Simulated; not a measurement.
Timings for CH6AlNO: LDA, CCSD(T) and more

CH6AlNO (SMILES C[NH][AlH][OH]) has 10 atoms, and is taken here as neutral and with spin multiplicity 1. A run at the CCSD(T)/def2-TZVPP level (219 basis functions) finished in 88 s, on 2 threads of an Arm Neoverse V2. Every run below took under five minutes.

Neighbour distances include: Al–O 1.70 Å, Al–N 1.77 Å, C–N 1.45 Å, Al–H 1.57 Å. Single points, run with an electronic-structure code. Each one ran with 2 threads of an Arm Neoverse V2.

Method      Basis                       Energy (hartree)  Correlation energy (hartree)  HOMO–LUMO gap (eV)  Dipole (D)  Wall time  Notes
LDA         def2-TZVPP (219 functions)  −411.84405        –                             4.78                –           1.3 s
BLYP-D4     def2-TZVPP (219 functions)  −414.24592        –                             4.75                –           2.3 s
B97M-V      def2-TZVPP (219 functions)  −414.19525        –                             5.33                –           11 s
r²SCAN-D4   def2-TZVPP (219 functions)  −414.16440        –                             5.55                2.25        5.0 s      also forces
HSE06-D4    def2-TZVPP (219 functions)  −413.96099        –                             6.22                –           3.4 s
PBE0-D4     def2-TZVPP (219 functions)  −413.97639        –                             6.99                –           2.9 s
r²SCANh-D4  def2-TZVPP (219 functions)  −414.15345        –                             6.30                –           5.5 s
PBE-QIDH    def2-TZVPP (219 functions)  −413.86412        –                             –                   –           5.5 s      8 frozen orbitals
MP2         def2-QZVPP (421 functions)  −413.53972        −0.76589                      –                   –           22 s       8 frozen orbitals
RPA@PBE     def2-TZVPP (219 functions)  −413.87464        −1.16221                      –                   –           7.0 s      8 frozen orbitals
CCSD(T)     def2-TZVPP (219 functions)  −413.52742        −0.76979                      –                   –           88 s       8 frozen orbitals

On like hardware and at like settings, PBE-QIDH/def2-TZVPP took about 4.2 times as long as LDA/def2-TZVPP, RPA@PBE/def2-TZVPP about 5.4 times and CCSD(T)/def2-TZVPP about 67 times. No ratio to LDA/def2-TZVPP is drawn for r²SCAN-D4/def2-TZVPP or MP2/def2-QZVPP, since the runs differ in settings.

The CCSD(T)/def2-TZVPP run was launched with:
    dft run in.yaml --threads 2 --pin off --events-out ev --progress --plain --max-ram 4352MiB

Times are wall-clock times, each measured once on a host shared with other jobs, which makes it rough. The program was a development build of December 2026, and later builds may differ in speed. Unless noted, its times include a search for a lower state from other starts. The results hold for the settings shown, and need not be converged.
